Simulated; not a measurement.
# CuBHSO2F: results and run times by method

CuBHSO2F has 7 atoms, and is taken here as neutral and with spin multiplicity 1. A run at the r²SCAN-D4/def2-SVP level (110 basis functions) needed 2.3 s, on 2 threads of an Arm Neoverse V2. Every run below took under ten seconds.

Neighbour distances include: Cu–S 2.21 Å, Cu–O 2.05 Å, Cu–B 2.54 Å, S–O 1.74 Å. Single points, computed with an electronic-structure code. Each run used 2 threads of an Arm Neoverse V2.
- r²SCAN-D4 (def2-SVP, 110 functions; no search from other starts): 2.3 s; energy −2313.84378 hartree
- HF (STO-3G, 48 functions): 2.5 s; energy −2284.33099 hartree

No ratio is drawn from the two times, since the runs differ in settings.

The r²SCAN-D4/def2-SVP run was launched with `dft run input.yaml --threads 2 --pin off --max-ram 4350MiB --events-out events.jsonl --progress --plain --runs-dir runs`.

Each time is the wall time of a single run on a host shared with other jobs, which makes it rough. The times of the program are those of a development build of December 2026. Unless noted, its times include a search for a lower state from other starts. The results hold for the settings shown, and need not be converged.
